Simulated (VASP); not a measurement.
# The cost of calculations on NiBO3

The system is a crystal of composition NiBO3. A run at the r²SCAN level (10 atoms, 7×7×7 k mesh) needed 8.9 min in VASP, with 1 MPI rank on an Intel Xeon Platinum 8488C (Sapphire Rapids). Every run below took under ten minutes.

Cell: 10 atoms, space group R-3c, edges of 4.542, 4.542 and 5.509 Å, angles of 114.3°, 114.3° and 60°, 8.66 Å³ per atom. Single point with forces, stress and fields on a grid, computed with VASP 6.6.1. Settings: plane waves to 520 eV with PAW (B, Ni, O); a 7×7×7 k mesh; no spin polarisation. PBEsol took 3.4 min with 1 MPI rank on an AMD EPYC 9R45 (Zen 5). Result: no gap, pressure −5.5 GPa, largest force 1.711 eV/Å.

The forces show that the atoms are well away from equilibrium.

Another cell: 10 atoms, space group R-3c, edges of 4.552, 4.552 and 5.404 Å, angles of 114.9°, 114.9° and 60°, 8.47 Å³ per atom. Single point with forces, stress and fields on a grid, run with VASP 6.6.1. Settings: plane waves to 660 eV with PAW (B, Ni, O); a 7×7×7 k mesh; no spin polarisation. r²SCAN took 8.9 min with 1 MPI rank on an Intel Xeon Platinum 8488C (Sapphire Rapids). Result: no gap, pressure −5.6 GPa, largest force 1.018 eV/Å.

The forces show that the atoms are well away from equilibrium. The time of r²SCAN includes a first step with PBE, which took 2.6 min.

Each step of the r²SCAN run was launched with `mpirun -np 1 vasp_std > vasp.out`.

Times are wall-clock times, each measured once on a host shared with other jobs, which makes it rough. Results belong to these settings; their convergence is not shown here.
